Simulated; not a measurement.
# Timings for SnSi2H2Cl: HF and r²SCAN

SnSi2H2Cl has 6 atoms, and is taken here with a charge of +1 and with spin multiplicity 3, which need not be its ground state. A run at the r²SCAN-D4/def2-SVP level (90 basis functions) took 8.1 s, on 1 thread of an Arm Neoverse V2.

Neighbour distances: Sn–Cl 2.38 Å, Si–Si 2.20 Å, Sn–H 1.91 Å, Si–H 1.48 Å. No bond of normal length joins SnHCl and Si2H, which come within 2.80 Å. Single points, computed with an electronic-structure code. Settings: unrestricted. Hardware for each run: 1 thread of an Arm Neoverse V2.
- r²SCAN-D4 (def2-SVP, 90 functions; no search from other starts; core potential): 8.1 s; energy −1253.99803 hartree
- HF (STO-3G, 56 functions): 9.9 s; energy −6989.98834 hartree

No cost ratio is given, since the runs differ in settings. ⟨S²⟩ of the unrestricted determinant reaches 2.25, against 2.00 for a pure spin state.

The r²SCAN-D4/def2-SVP run was launched with `dft run input.yaml --threads 1 --pin off --max-ram 2610MiB --events-out events.jsonl --progress --plain --runs-dir runs`.

Times are wall-clock times, each measured once on a host shared with other jobs, which makes it rough. The program was a development build of December 2026, and later builds may differ in speed. Unless noted, its times include a search for a lower state from other starts. Results belong to these settings; their convergence is not shown here.
